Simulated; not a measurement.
# CH6AlGaSi at 2 levels of theory: results, times and hardware

CH6AlGaSi has 10 atoms, and is taken here as neutral and with spin multiplicity 1. A run at the r²SCAN-D4/def2-SVP level (112 basis functions) needed 2.5 s, on 2 threads of an Arm Neoverse V1. Every run below took under ten seconds.

Neighbour distances include: Ga–C 2.17 Å, Al–Si 2.41 Å, Si–C 1.91 Å, Si–H 1.50 Å. Single points, computed with an electronic-structure code. Each run used 2 threads of an Arm Neoverse V1.
- r²SCAN-D4 (def2-SVP, 112 functions; no search from other starts): 2.5 s; energy −2497.90883 hartree
- HF (STO-3G, 47 functions): 1.0 s; energy −2466.30157 hartree

No cost ratio is given, since the runs differ in settings.

The r²SCAN-D4/def2-SVP run was launched with `dft run input.yaml --threads 2 --pin off --max-ram 4350MiB --events-out events.jsonl --progress --plain --runs-dir runs`.

Times are wall-clock times, each measured once on a shared host, where other jobs can slow it. The times of the program are those of a development build of December 2026. Unless noted, its times include a search for a lower state from other starts. The results hold for the settings shown, and need not be converged.
